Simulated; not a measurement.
# CH5NSZn at 2 levels of theory: results, times and hardware

CH5NSZn has 9 atoms, and is taken here as neutral and with spin multiplicity 1. A run at the r²SCAN-D4/def2-SVP level (102 basis functions) needed 1.7 s, on 2 threads of an Arm Neoverse V2.

Neighbour distances include: C–S 1.83 Å, C–N 1.43 Å, S–H 1.33 Å, N–H 1.01 Å. No bond of normal length joins CH5NS and Zn, which come within 2.22 Å. Single points, computed with an electronic-structure code. Each one ran with 2 threads of an Arm Neoverse V2.

| Method | Basis | Energy (hartree) | Wall time | Notes |
| --- | --- | --- | --- | --- |
| r²SCAN-D4 | def2-SVP (102 functions) | −2272.87014 | 1.7 s | no search from other starts |
| HF | STO-3G (42 functions) | −2244.37882 | 1.2 s |  |

No ratio is drawn from the two times, since the runs differ in settings.

The r²SCAN-D4/def2-SVP run was launched with `dft run input.yaml --threads 2 --pin off --max-ram 4350MiB --events-out events.jsonl --progress --plain --runs-dir runs`.

Each time is the wall time of a single run on a shared host, where other jobs can slow it. The times of the program are those of a development build of December 2026. Unless noted, its times include a search for a lower state from other starts. The results hold for the settings shown, and need not be converged.
